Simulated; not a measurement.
CH2AlGeO at 4 levels of theory: results, times and hardware

CH2AlGeO has 6 atoms, and is taken here as neutral and with spin multiplicity 2. A run at the CCSD(T)/def2-SVP level (88 basis functions) finished in 13 s, on 2 threads of an Intel Xeon 6975P-C (Granite Rapids).

Neighbour distances include: Al–Ge 2.71 Å, Ge–O 1.84 Å, Ge–C 2.01 Å, Al–O 1.75 Å. Single points, computed with an electronic-structure code. Settings: unrestricted. Each one ran with 2 threads of an Intel Xeon 6975P-C (Granite Rapids).

Method   Basis                       Energy (hartree)  Correlation energy (hartree)  Dipole (D)  Wall time  Notes
PBE0     def2-TZVPD (192 functions)  −2433.50415       –                             1.87        13 s       also forces
MP2      def2-TZVPP (180 functions)  −2431.91133       −0.67210                      –           23 s       16 frozen orbitals
CCSD(T)  def2-SVP (88 functions)     −2431.34542       −0.59976                      –           13 s       16 frozen orbitals

No ratio to PBE0/def2-TZVPD is drawn for MP2/def2-TZVPP or CCSD(T)/def2-SVP, since the runs differ in settings.

Another geometry was used too. Neighbour distances include: Al–Ge 2.70 Å, Ge–O 1.83 Å, Ge–C 2.04 Å, Al–O 1.70 Å. Single point, computed with an electronic-structure code. Settings: def2-SVP (88 functions); unrestricted; no search from other starts. r²SCAN-D4 took 1.8 s on 2 threads of an Intel Xeon 6975P-C (Granite Rapids). Result: energy −2433.43071 hartree.

The CCSD(T)/def2-SVP run was launched with:
    dft run input.yaml --threads 2 --pin off --max-ram 4350MiB --events-out events.jsonl --progress --plain --runs-dir runs

Each time is the wall time of a single run on a shared host, where other jobs can slow it. The times of the program are those of a development build of December 2026. Unless noted, its times include a search for a lower state from other starts. The results hold for the settings shown, and need not be converged.
